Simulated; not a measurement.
# What B97 and HSE06 cost for C4H8O

C4H8O (SMILES C=C(C)OC) has 13 atoms, and is taken here as neutral and with spin multiplicity 3, which need not be its ground state. A run at the HSE06-D3(BJ)/6-31G level (61 basis functions) needed 5.5 s, on 4 threads of an Arm Neoverse V1.

Neighbour distances: C–O 1.35 to 1.41 Å, C–C 1.33 to 1.49 Å, C–H 1.08 to 1.10 Å. Single points, run with an electronic-structure code. Hardware for each run: 4 threads of an Arm Neoverse V1.

| Method | Basis | Energy (hartree) | Dipole (D) | Wall time | Notes |
| --- | --- | --- | --- | --- | --- |
| B97 | 6-31++G** (138 functions) | −232.20260 | – | 9.0 s | unrestricted; density fitting |
| HSE06-D3(BJ) | 6-31G (61 functions) | −231.91076 | 1.70 | 5.5 s | restricted open-shell; also forces |

No cost ratio is given, since the runs differ in settings.

The HSE06-D3(BJ)/6-31G run was launched with `dft run in.yaml --threads 4 --pin off --events-out ev --progress --plain --max-ram 10444MiB`.

Times are wall-clock times, each measured once on a shared host, where other jobs can slow it. The times of the program are those of a development build of December 2026. Unless noted, its times include a search for a lower state from other starts. Results belong to these settings; their convergence is not shown here.
